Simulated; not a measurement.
What HF and r²SCAN cost for C2PSe

C2PSe (SMILES [C]=C1[P][Se]1) has 4 atoms, and is taken here as neutral and with spin multiplicity 2. A run at the r²SCAN-D4/def2-SVP level (78 basis functions) finished in 8.1 s, on 1 thread of an Intel Xeon at 2.5 GHz (Skylake/Cascade Lake). Every run below took under ten seconds.

Neighbour distances: P–Se 2.18 Å, C–Se 1.97 Å, C–P 1.83 Å, C–C 1.26 Å. Single points, run with an electronic-structure code. Settings: unrestricted. Each run used 1 thread of an Intel Xeon at 2.5 GHz (Skylake/Cascade Lake).

Method     Basis                    Energy (hartree)  Wall time  Notes
r²SCAN-D4  def2-SVP (78 functions)  −2818.40312       8.1 s      no search from other starts
HF         STO-3G (37 functions)    −2785.09682       6.9 s

No ratio is drawn from the two times, since the runs differ in settings.

The r²SCAN-D4/def2-SVP run was launched with:
    dft run input.yaml --threads 1 --pin off --max-ram 2610MiB --events-out events.jsonl --progress --plain --runs-dir runs

Each time is the wall time of a single run on a host shared with other jobs, which makes it rough. The times of the program are those of a development build of December 2026. Unless noted, its times include a search for a lower state from other starts. Results belong to these settings; their convergence is not shown here.
